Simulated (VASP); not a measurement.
# What PBE and r²SCAN cost for Pb2Sb2O4Cl2

The system is a disordered cell of composition Pb2Sb2O4Cl2. A run at the r²SCAN level (10 atoms, 3×3×4 k mesh) finished in 15 min in VASP, with 1 MPI rank on an AMD EPYC 7R13 (Zen 3).

Cell: 10 atoms, edges of 6.255, 5.727 and 5.412 Å, angles of 92°, 84.6° and 86.9°, 19.26 Å³ per atom. Single point with forces and stress, run with VASP 6.6.1. Settings: plane waves to 580 eV with PAW (Cl, O, Pb_d, Sb); a 3×3×4 k mesh; no spin polarisation. r²SCAN took 15 min with 1 MPI rank on an AMD EPYC 7R13 (Zen 3). Result: no gap, pressure −2.3 GPa, largest force 3.288 eV/Å.

The forces show that the atoms are well away from equilibrium. The time of r²SCAN includes a first step with PBE, which took 4.0 min. A busy host probably lengthened the run of r²SCAN.

Another structure of this composition: 10 atoms, edges of 6.723, 5.871 and 5.258 Å, angles of 87.4°, 79.7° and 80.5°, 20.13 Å³ per atom. Single point with forces, stress and fields on a grid, run with VASP 6.6.1. Settings: plane waves to 520 eV with PAW (Cl, O, Pb_d, Sb); a 2×3×3 k mesh; no spin polarisation. PBE took 1.7 min with 1 MPI rank on an AMD EPYC 9R45 (Zen 5). Result: gap 0.06 eV, pressure 3.1 GPa, largest force 3.391 eV/Å.

The forces show that the atoms are well away from equilibrium.

Each step of the r²SCAN run was launched with `mpirun -np 1 vasp_std > vasp.out`.

Each time is the wall time of a single run on a host shared with other jobs, which makes it rough. Gaps lie between the cell's highest filled and lowest empty level on the k mesh. The results hold for the settings shown, and need not be converged.
